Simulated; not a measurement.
# Timings for AlAsH4: PBE, CCSDTQ and more

AlAsH4 has 6 atoms, and is taken here with a charge of +1 and with spin multiplicity 4, which need not be its ground state. A run at the CCSDTQ/STO-3G level (31 basis functions) finished in 9.5 s, on 1 thread of an Arm Neoverse V2. Every run below took under five minutes.

Neighbour distances: Al–As 2.58 Å, As–H 1.52 Å, Al–H 1.60 to 1.65 Å. Single points, run with an electronic-structure code. Hardware for each run: 1 thread of an Arm Neoverse V2.

| Method | Basis | Energy (hartree) | Correlation energy (hartree) | Wall time | Notes |
| --- | --- | --- | --- | --- | --- |
| PBE | cc-pVDZ (65 functions) | −2479.71488 | – | 4.8 s | unrestricted |
| r²SCAN | cc-pVDZ (65 functions) | −2480.15896 | – | 8.5 s | unrestricted |
| HF | cc-pVDZ (65 functions) | −2477.97871 | – | 3.0 s | unrestricted |
| B3LYP | cc-pVDZ (65 functions) | −2480.25888 | – | 5.0 s | unrestricted |
| PBE0 | cc-pVDZ (65 functions) | −2479.80458 | – | 4.4 s | unrestricted |
| ωB97M-V | cc-pVDZ (65 functions) | −2480.02306 | – | 18 s | unrestricted |
| PBE-QIDH | cc-pVDZ (65 functions) | −2479.32262 | – | 7.0 s | 19 frozen orbitals; unrestricted |
| RPA@PBE | cc-pVDZ (65 functions) | −2478.29202 | −0.35320 | 8.0 s | 19 frozen orbitals; unrestricted |
| CCSD(T) | cc-pVDZ (65 functions) | −2478.16592 | −0.18721 | 12 s | 19 frozen orbitals; unrestricted |
| CCSDT | STO-3G (31 functions) | −2450.33547 | −0.08568 | 0.90 s | 19 frozen orbitals; restricted open-shell |
| CCSDT(Q) | cc-pVDZ (65 functions) | −2478.16803 | −0.18931 | 1.7 min | 19 frozen orbitals; unrestricted |
| CCSDTQ | STO-3G (31 functions) | −2450.33552 | −0.07929 | 9.5 s | 19 frozen orbitals; unrestricted |

No ratio to PBE/cc-pVDZ is drawn for the higher levels, because of different settings or searches for a lower state. CCSDT(Q)/cc-pVDZ lies 2.11 millihartree below CCSD(T)/cc-pVDZ. The T1 diagnostic reaches 0.069, so coupled cluster is less dependable here than usual.

The CCSDTQ/STO-3G run was launched with `dft run in.yaml --threads 1 --pin off --events-out ev --progress --plain --max-ram 2393MiB`.

Times are wall-clock times, each measured once on a shared host, where other jobs can slow it. The program was a development build of December 2026, and later builds may differ in speed. Unless noted, its times include a search for a lower state from other starts. The results hold for the settings shown, and need not be converged.
